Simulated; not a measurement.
# Timings for C2H4AlF: HF and r²SCAN

C2H4AlF has 8 atoms, and is taken here with a charge of +1 and with spin multiplicity 2. A run at the r²SCAN-D4/def2-SVP level (80 basis functions) needed 4.5 s, on 1 thread of an Arm Neoverse V1. Every run below took under ten seconds.

Neighbour distances: Al–F 1.63 Å, Al–C 2.22 Å, C–C 1.23 Å, C–H 1.06 to 1.08 Å. No bond of normal length joins C2H2AlF, H and H, which come within 0.89 Å. Single points, run with an electronic-structure code. Settings: unrestricted. Each one ran with 1 thread of an Arm Neoverse V1.

| Method | Basis | Energy (hartree) | Wall time | Notes |
| --- | --- | --- | --- | --- |
| r²SCAN-D4 | def2-SVP (80 functions) | −420.18548 | 4.5 s | no search from other starts |
| HF | STO-3G (28 functions) | −413.85747 | 0.22 s |  |

No cost ratio is given, since the runs differ in settings. ⟨S²⟩ of the unrestricted determinant reaches 1.14, against 0.75 for a pure spin state.

The r²SCAN-D4/def2-SVP run was launched with `dft run input.yaml --threads 1 --pin off --max-ram 2610MiB --events-out events.jsonl --progress --plain --runs-dir runs`.

Times are wall-clock times, each measured once on a host shared with other jobs, which makes it rough. The times of the program are those of a development build of December 2026. Unless noted, its times include a search for a lower state from other starts. The results hold for the settings shown, and need not be converged.
